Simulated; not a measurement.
# How long does CCSD(T) take for CH6Cl2O2Si2?

CH6Cl2O2Si2 (SMILES CO[SiH](Cl)[SiH](O)Cl) has 13 atoms, and is taken here as neutral and with spin multiplicity 1. A run at the CCSD(T)/def2-TZVPP level (345 basis functions) finished in 12 s, on one NVIDIA H100 GPU and 2 threads of an AMD EPYC 7R13 (Zen 3). Every run below took under a minute.

Neighbour distances include: Si–Cl 2.06 to 2.08 Å, Si–Si 2.34 Å, Si–O 1.63 Å, C–O 1.41 Å. Single points, run with an electronic-structure code. Each one ran with one NVIDIA H100 GPU and 2 threads of an AMD EPYC 7R13 (Zen 3).

| Method | Basis | Energy (hartree) | Correlation energy (hartree) | HOMO–LUMO gap (eV) | Dipole (D) | Wall time | Notes |
| --- | --- | --- | --- | --- | --- | --- | --- |
| PBE-D4 | def2-TZVPP (345 functions) | −1690.99562 | – | 5.25 | 2.29 | 2.5 s | also forces |
| r²SCAN-D4 | def2-TZVPP (345 functions) | −1691.67156 | – | 5.81 | 2.38 | 2.7 s | also forces |
| PBE0-D4 | def2-TZVPP (345 functions) | −1691.13275 | – | 7.33 | – | 2.8 s |  |
| ωB97M-V | def2-TZVPP (345 functions) | −1691.72606 | – | 11.17 | 2.44 | 4.8 s | also forces |
| ωB97X-V | def2-TZVPP (345 functions) | −1691.58832 | – | 11.68 | – | 4.7 s |  |
| B2PLYP | def2-TZVPP (345 functions) | −1691.24334 | – | – | – | 3.7 s | 23 frozen orbitals |
| MP2 | def2-QZVPP (631 functions) | −1689.70906 | −1.36847 | – | – | 4.2 s | 23 frozen orbitals |
| CCSD(T) | def2-TZVPP (345 functions) | −1689.66571 | −1.37819 | – | – | 12 s | 23 frozen orbitals |

No ratio to PBE-D4/def2-TZVPP is drawn for the higher levels, because of different settings or a GPU on a shared host.

The CCSD(T)/def2-TZVPP run was launched with `dft run in.yaml --threads 2 --pin off --events-out ev --progress --plain --max-ram 31744MiB --backend cuda --devices 0, --max-vram 18GiB`.

Times are wall-clock times, each measured once on a shared host, where other jobs can slow it. Other jobs may have used the GPU too. The times of the program are those of a development build of December 2026. Unless noted, its times include a search for a lower state from other starts. Results belong to these settings; their convergence is not shown here.
